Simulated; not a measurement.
# Cs2SnF6 at 5 levels of theory: results, times and hardware

The system is a crystal of composition Cs2SnF6. A run at the HSE06 level (9 atoms, 6×6×4 k mesh) needed 2.6 min, on 8 threads of an Arm Neoverse V2. Every run below took under five minutes.

Cell: 9 atoms, space group P-3m1, edges of 6.325, 6.325 and 4.997 Å, angles of 90°, 90° and 120°, 19.23 Å³ per atom. Single points with forces, stress and bands on a path, run with an electronic-structure code. Settings: no spin polarisation. Hardware for each run: 8 threads of an Arm Neoverse V2.

| Method | Basis | k mesh | Gap (eV) | Pressure (GPa) | Largest force (eV/Å) | Wall time | Notes |
| --- | --- | --- | --- | --- | --- | --- | --- |
| PBE | PAW, 420 eV | 6×6×6 | 5.81 | 3.3 | 0.448 | 4.4 s |  |
| r²SCAN | PAW, 500 eV | 6×6×6 | 6.65 | 0.0 | 0.002 | 5.3 s |  |
| HSE06 | PAW, 420 eV | 6×6×4 | 8.05 | 0.6 | 0.137 | 2.6 min | also fields on a grid |
| PBE0 | PAW, 420 eV | 6×6×4 | 8.82 | 0.6 | 0.136 | 2.5 min |  |

No ratio to PBE is drawn for r²SCAN, HSE06 or PBE0, since the runs differ in settings.

Starting cell: 9 atoms, space group P-3m1, edges of 6.293, 6.293 and 5.024 Å, angles of 90°, 90° and 120°, 19.14 Å³ per atom. Relaxation of cell and atoms, computed with an electronic-structure code. Settings: plane waves to 500 eV with PAW; a 6×6×6 k mesh; no spin polarisation. r²SCAN+rVV10 took 63 s on 4 threads of an Arm Neoverse V1. Result: relaxed volume 18.52 Å³/atom, gap 6.68 eV.

The HSE06 run was launched with `dft run input.yaml --threads 8 --pin off --max-ram 11059MiB --backend cpu --events-out ev --progress --plain --runs-dir out`.

Each time is the wall time of a single run on a shared host, where other jobs can slow it. The program was a development build of December 2026, and later builds may differ in speed. Gaps are read on the k mesh, which can miss the band edges. The results hold for the settings shown, and need not be converged.
